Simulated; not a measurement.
# GeSiH2Cl: results and run times by method

GeSiH2Cl (SMILES [SiH]1[Cl]->[GeH]1) has 5 atoms, and is taken here as neutral and with spin multiplicity 2. A run at the r²SCAN-D4/def2-SVP level (78 basis functions) took 6.9 s, on 1 thread of an Intel Xeon at 2.5 GHz (Skylake/Cascade Lake). Every run below took under ten seconds.

Neighbour distances include: Ge–Cl 2.42 Å, Ge–Si 2.44 Å, Si–Cl 2.34 Å, Ge–H 1.66 Å. Single points, computed with an electronic-structure code. Settings: unrestricted. Hardware for each run: 1 thread of an Intel Xeon at 2.5 GHz (Skylake/Cascade Lake).

| Method | Basis | Energy (hartree) | Wall time | Notes |
| --- | --- | --- | --- | --- |
| r²SCAN-D4 | def2-SVP (78 functions) | −2827.30304 | 6.9 s | no search from other starts |
| HF | STO-3G (38 functions) | −2793.04223 | 1.5 s |  |

No ratio is drawn from the two times, since the runs differ in settings.

The r²SCAN-D4/def2-SVP run was launched with `dft run input.yaml --threads 1 --pin off --max-ram 2610MiB --events-out events.jsonl --progress --plain --runs-dir runs`.

Times are wall-clock times, each measured once on a host shared with other jobs, which makes it rough. The program was a development build of December 2026, and later builds may differ in speed. Unless noted, its times include a search for a lower state from other starts. The results hold for the settings shown, and need not be converged.
